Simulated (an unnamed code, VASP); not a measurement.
# Hf8CuO16: results and run times by method

The system is a supercell of composition Hf8CuO16. A run at the HSE06 level (25 atoms, 1×1×1 shifted k mesh) took 36 s in the unnamed code, on one NVIDIA H100 GPU and 2 threads of an AMD EPYC 7R13 (Zen 3), building on an earlier run.

Cell: 25 atoms, edges of 7.192, 7.352 and 7.330 Å, angles of 58.7°, 60.8° and 60.5°, 10.95 Å³ per atom. Single points with forces, run with the unnamed code. Settings: a 1×1×1 shifted k mesh; spin-polarised; total moment held. Hardware for each run: one NVIDIA H100 GPU and 2 threads of an AMD EPYC 7R13 (Zen 3).

| Method | Basis | Gap (eV) | Largest force (eV/Å) | Net moment (μB) | Wall time | Notes |
| --- | --- | --- | --- | --- | --- | --- |
| PBE | PAW (an earlier set), 550 eV | 0.41 | 0.022 | 1.00 | 2.0 s |  |
| r²SCAN | PAW (an earlier set), 500 eV | 0.71 | 0.234 | 1.00 | 6.9 s |  |
| HSE06 | PAW (an earlier set), 420 eV | 1.45 | 0.217 | 1.00 | 36 s | started from an earlier run; also populations, field gradients and analysis of states |

No ratio to PBE is drawn for r²SCAN or HSE06, since the runs differ in settings. At one k point in this cell, the results of HSE06 may be off.

Another structure of this composition: 25 atoms, edges of 7.328 Å, angles of 121.1°, 121.1° and 88.2°, 10.95 Å³ per atom. Single points with forces, stress and populations, computed with VASP 6.6.1. Settings: spin-polarised; total moment held.

| Method | Basis | k mesh | Pressure (GPa) | Largest force (eV/Å) | Net moment (μB) | Hardware | Notes |
| --- | --- | --- | --- | --- | --- | --- | --- |
| PBE | PAW (Cu, Hf_pv, O), 520 eV | 2×2×2 shifted | 5.5 | 0.304 | 1.00 | 1 MPI rank, Intel Xeon | also fields on a grid |
| r²SCAN | PAW (Cu, Hf_pv, O), 580 eV | 1×1×1 shifted | −1.3 | 0.231 | 1.00 | 1 MPI rank, Intel Xeon (Emerald Rapids) | symmetry off |
| HSE06 | PAW (Cu, Hf_pv, O), 520 eV | 1×1×1 shifted | −2.7 | 0.305 | 1.00 | 1 MPI rank, Intel Xeon Platinum 8259CL (Cascade Lake) | PRECFOCK = Fast; also fields on a grid |

Each step of the HSE06 (VASP) run was launched with `mpirun -np 1 vasp_std > vasp.out`.

Times are wall-clock times, each measured once on a host shared with other jobs, which makes it rough. Other jobs may have used the GPU too. The times of the unnamed code are those of a development build of December 2026. With spin, its times can include a search for a lower state. Gaps lie between the cell's highest filled and lowest empty level on the k mesh. The 1×1×1 mesh is coarse, and a denser one would cost more. Results belong to these settings; their convergence is not shown here.
